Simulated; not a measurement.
# Timings for BeAsH2: PBE, CCSDTQ and more

BeAsH2 has 4 atoms, and is taken here with a charge of +1 and with spin multiplicity 3, which need not be its ground state. A run at the CCSDTQ/STO-3G level (25 basis functions) needed 52 s, on 1 thread of an Arm Neoverse V1. Every run below took under a minute.

Neighbour distances: Be–As 2.15 Å, As–H 1.53 Å, Be–H 1.34 Å. Single points, run with an electronic-structure code. Hardware for each run: 1 thread of an Arm Neoverse V1.

| Method | Basis | Energy (hartree) | Correlation energy (hartree) | Wall time | Notes |
| --- | --- | --- | --- | --- | --- |
| PBE | cc-pVDZ (51 functions) | −2251.02521 | – | 2.2 s | unrestricted |
| r²SCAN | cc-pVDZ (51 functions) | −2251.37814 | – | 5.5 s | unrestricted |
| HF | cc-pVDZ (51 functions) | −2249.63973 | – | 0.66 s | unrestricted |
| B3LYP | cc-pVDZ (51 functions) | −2251.45114 | – | 2.2 s | unrestricted |
| HSE06 | cc-pVDZ (51 functions) | −2251.09938 | – | 2.4 s | unrestricted |
| PBE0 | cc-pVDZ (51 functions) | −2251.09883 | – | 2.1 s | unrestricted |
| B2PLYP | cc-pVDZ (51 functions) | −2250.95868 | – | 2.5 s | 15 frozen orbitals; unrestricted |
| RPA@PBE | cc-pVDZ (51 functions) | −2249.85715 | −0.24931 | 3.7 s | 15 frozen orbitals; unrestricted |
| CCSD(T) | cc-pVDZ (51 functions) | −2249.77744 | −0.13771 | 2.3 s | 15 frozen orbitals; unrestricted |
| CCSDT(Q) | cc-pVDZ (51 functions) | −2249.77837 | −0.13863 | 13 s | 15 frozen orbitals; unrestricted |
| CCSDTQ | STO-3G (25 functions) | −2224.68744 | −0.05662 | 52 s | 15 frozen orbitals; restricted open-shell; also forces |

No ratio to PBE/cc-pVDZ is drawn for the higher levels, because of different settings or searches for a lower state. CCSDT(Q)/cc-pVDZ lies 0.93 millihartree below CCSD(T)/cc-pVDZ.

The CCSDTQ/STO-3G run was launched with `dft run in.yaml --threads 1 --pin off --events-out ev --progress --plain --max-ram 2393MiB`.

Times are wall-clock times, each measured once on a host shared with other jobs, which makes it rough. The times of the program are those of a development build of December 2026. Unless noted, its times include a search for a lower state from other starts. The results hold for the settings shown, and need not be converged.
